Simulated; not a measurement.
# Si4H4 at 2 levels of theory: results, times and hardware

Si4H4 (SMILES [H+].[Si-]#[Si][SiH]=[SiH2]) has 8 atoms, and is taken here as neutral and with spin multiplicity 1. A run at the r²SCAN-D4/def2-SVP level (92 basis functions) needed 7.5 s, on 1 thread of an Intel Xeon at 2.5 GHz (Skylake/Cascade Lake). Every run below took under ten seconds.

Neighbour distances: Si–Si 2.18 to 2.30 Å, Si–H 1.46 to 1.54 Å. No bond of normal length joins Si4H3 and H, which come within 1.98 Å. Single points, computed with an electronic-structure code. Hardware for each run: 1 thread of an Intel Xeon at 2.5 GHz (Skylake/Cascade Lake).

| Method | Basis | Energy (hartree) | Wall time | Notes |
| --- | --- | --- | --- | --- |
| r²SCAN-D4 | def2-SVP (92 functions) | −1159.69047 | 7.5 s | no search from other starts |
| HF | STO-3G (40 functions) | −1144.38751 | 2.1 s |  |

No ratio is drawn from the two times, since the runs differ in settings.

The r²SCAN-D4/def2-SVP run was launched with `dft run input.yaml --threads 1 --pin off --max-ram 2610MiB --events-out events.jsonl --progress --plain --runs-dir runs`.

Times are wall-clock times, each measured once on a shared host, where other jobs can slow it. The program was a development build of December 2026, and later builds may differ in speed. Unless noted, its times include a search for a lower state from other starts. The results hold for the settings shown, and need not be converged.
